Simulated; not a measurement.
# What PBE and r²SCAN cost for ZrCl

The system is a crystal of composition ZrCl. A run at the r²SCAN level (4 atoms, 18×18×4 k mesh) took 3.5 min, on 1 thread of an Arm Neoverse V1. Every run below took under five minutes.

Cell: 4 atoms, space group P-3m1, edges of 3.347, 3.347 and 9.568 Å, angles of 90°, 90° and 120°, 23.21 Å³ per atom. Single points with forces and stress, run with an electronic-structure code. Settings: no spin polarisation.
- PBE (plane waves to 420 eV with PAW; 9×9×3 mesh): 3.0 s on 2 threads of an Arm Neoverse N1; no gap, pressure 0.4 GPa, largest force 0.014 eV/Å
- r²SCAN (plane waves to 500 eV with PAW; 18×18×4 mesh; also analysis of states): 3.5 min on 1 thread of an Arm Neoverse V1; no gap, pressure 0.0 GPa, largest force 0.016 eV/Å

No ratio is drawn from the two times, since the runs differ in hardware and settings.

The r²SCAN run was launched with `dft run input.yaml --threads 1 --pin off --max-ram 3072MiB --backend cpu --events-out ev --progress --plain --runs-dir out`.

Each time is the wall time of a single run on a shared host, where other jobs can slow it. The times of the program are those of a development build of December 2026. The results hold for the settings shown, and need not be converged.
